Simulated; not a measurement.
# What HF and r²SCAN cost for BSi2HCl

BSi2HCl has 5 atoms, and is taken here as neutral and with spin multiplicity 2. A run at the r²SCAN-D4/def2-SVP level (73 basis functions) finished in 7.5 s, on 1 thread of an Intel Xeon Platinum 8259CL (Cascade Lake). Every run below took under ten seconds.

Neighbour distances: Si–Si 2.20 Å, B–Cl 1.72 Å, B–H 1.19 Å. No bond of normal length joins BHCl and Si2, which come within 2.84 Å. Single points, run with an electronic-structure code. Settings: unrestricted. Each run used 1 thread of an Intel Xeon Platinum 8259CL (Cascade Lake).
- r²SCAN-D4 (def2-SVP, 73 functions; no search from other starts): 7.5 s; energy −1063.98716 hartree
- HF (STO-3G, 33 functions): 7.2 s; energy −1050.46717 hartree

No ratio is drawn from the two times, since the runs differ in settings. ⟨S²⟩ of the unrestricted determinant reaches 1.89, against 0.75 for a pure spin state.

The r²SCAN-D4/def2-SVP run was launched with `dft run input.yaml --threads 1 --pin off --max-ram 2610MiB --events-out events.jsonl --progress --plain --runs-dir runs`.

Each time is the wall time of a single run on a host shared with other jobs, which makes it rough. The program was a development build of December 2026, and later builds may differ in speed. Unless noted, its times include a search for a lower state from other starts. The results hold for the settings shown, and need not be converged.
